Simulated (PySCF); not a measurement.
# What r²SCAN and B3LYP cost for C3HgN3

C3HgN3 has 7 atoms, and is taken here with a charge of −1 and with spin multiplicity 1. A run at the B3LYP level (116 basis functions) took 9.3 s in PySCF, on 2 threads of an Arm Neoverse V2, building on an earlier run. Every run below took under a minute.

Neighbour distances: Hg–N 2.12 Å, C–N 1.18 Å. Single points with forces, run with PySCF 2.14.0. Settings: Hg def2-SVP with ECP60, N def2-SVP, C def2-SVP (116 functions); density fitting; started from an earlier run. Hardware for each run: 2 threads of an Arm Neoverse V2.
- r²SCAN: 11 s; energy −431.70287 hartree, HOMO–LUMO gap 4.75 eV
- B3LYP: 9.3 s; energy −431.85305 hartree, HOMO–LUMO gap 6.17 eV

No ratio is drawn from the two times, because of a start from an earlier run.

The B3LYP run was launched with `OMP_NUM_THREADS=2 python run.py`.

Times are wall-clock times, each measured once on a shared host, where other jobs can slow it. The results hold for the settings shown, and need not be converged.
